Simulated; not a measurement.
Ge48H16F2: results and run times by method

The system is a slab of composition Ge48H16F2. A run at the HSE06-D3(BJ) level (66 atoms, 1×1×1 k mesh) needed 15 s, on one NVIDIA H100 GPU and 5 threads of an AMD EPYC 7R13 (Zen 3).

Cell: 66 atoms, edges of 11.316, 11.316 and 23.742 Å, angles of 90°. Single points, run with an electronic-structure code. Settings: a 1×1×1 k mesh; no spin polarisation. Each one ran with one NVIDIA H100 GPU and 5 threads of an AMD EPYC 7R13 (Zen 3).

Method         Basis        Gap (eV)  Largest force (eV/Å)  Wall time  Notes
PBE            PAW, 420 eV  0.52      0.253                 2.5 s      also forces
revPBE-D3(BJ)  PAW, 420 eV  0.55      0.213                 2.0 s      also forces
r²SCAN         PAW, 500 eV  0.68      0.650                 5.9 s      also forces
HSE06-D3(BJ)   PAW, 420 eV  1.04      –                     15 s

No ratio to PBE is drawn for r²SCAN or HSE06-D3(BJ), since the runs differ in settings. The gap is 0.52 eV wider with HSE06-D3(BJ) than with PBE.

Times are wall-clock times, each measured once on a shared host, where other jobs can slow it. Other jobs may have used the GPU too. The times of the program are those of a development build of December 2026. Gaps lie between the cell's highest filled and lowest empty level on the k mesh. The results hold for the settings shown, and need not be converged.
